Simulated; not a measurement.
# Timings for C5H4F3N: r²SCAN, CCSD(T) and more

C5H4F3N (SMILES FC(F)(F)C1=CN=CC1) has 13 atoms, and is taken here as neutral and with spin multiplicity 1. A run at the CCSD(T)/def2-SVP level (146 basis functions) took 50 s, on 4 threads of an Arm Neoverse V1. Every run below took under a minute.

Neighbour distances: C–F 1.34 to 1.35 Å, C–N 1.29 to 1.42 Å, C–C 1.35 to 1.50 Å, C–H 1.09 to 1.11 Å. Single points, computed with an electronic-structure code. Each run used 4 threads of an Arm Neoverse V1.
- MP2 (def2-TZVPP, 335 functions; 9 frozen orbitals): 12 s; energy −546.35767 hartree, correlation energy −1.72245 hartree
- CCSD(T) (def2-SVP, 146 functions; 9 frozen orbitals): 50 s; energy −545.42698 hartree, correlation energy −1.44128 hartree

No ratio is drawn from the two times, since the runs differ in settings.

Another geometry was used too. Neighbour distances: C–F 1.34 to 1.35 Å, C–N 1.28 to 1.39 Å, C–C 1.35 to 1.50 Å, C–H 1.07 to 1.09 Å. Single point, run with an electronic-structure code. Settings: def2-SVP (146 functions); no search from other starts. r²SCAN-D4 took 2.0 s on 4 threads of an Arm Neoverse V1. Result: energy −546.51898 hartree.

The CCSD(T)/def2-SVP run was launched with `dft run input.yaml --threads 4 --pin off --max-ram 7830MiB --events-out events.jsonl --progress --plain --runs-dir runs`.

Times are wall-clock times, each measured once on a shared host, where other jobs can slow it. The program was a development build of December 2026, and later builds may differ in speed. Unless noted, its times include a search for a lower state from other starts. Results belong to these settings; their convergence is not shown here.
